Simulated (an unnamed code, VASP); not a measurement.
# Mg7ZnO8: results and run times by method

The system is a periodic cell of composition Mg7ZnO8. A run at the r²SCAN level (64 atoms, 1×1×1 shifted k mesh) took 43 min in VASP, with 1 MPI rank on an Intel Xeon Platinum 8259CL (Cascade Lake).

Cell: 64 atoms, space group P-43m, edges of 8.442 Å, angles of 90°, 9.40 Å³ per atom. Single points with forces and stress, computed with VASP 6.6.1. Settings: plane waves to 520 eV with PAW (Mg, O, Zn); a 1×1×1 shifted k mesh; no spin polarisation; symmetry off. Each run used 1 MPI rank on an Intel Xeon Platinum 8259CL (Cascade Lake).
- PBEsol: 19 min; gap 4.74 eV, pressure −0.3 GPa, largest force 0.084 eV/Å
- r²SCAN: 43 min; gap 5.56 eV, pressure −1.8 GPa, largest force 0.159 eV/Å

At the same numerical settings on the same kind of machine, r²SCAN took about 2.2 times as long as PBEsol. From PBEsol to r²SCAN the gap goes from 4.74 to 5.56 eV. The time of r²SCAN includes a first step with PBE, which took 16 min.

The cell is the same as above. Single point with forces, populations and analysis of states, run with the unnamed code. Settings: plane waves to 500 eV with PAW; a 1×1×1 shifted k mesh; no spin polarisation; symmetry off. r²SCAN result: gap 5.58 eV, largest force 0.053 eV/Å.

Each step of the r²SCAN (VASP) run was launched with `mpirun -np 1 vasp_std > vasp.out`.

Times are wall-clock times, each measured once on a host shared with other jobs, which makes it rough. The unnamed code was a development build of December 2026. Gaps are read on the k mesh, which can miss the band edges. The 1×1×1 mesh is coarse, and a denser one would cost more. Results belong to these settings; their convergence is not shown here.
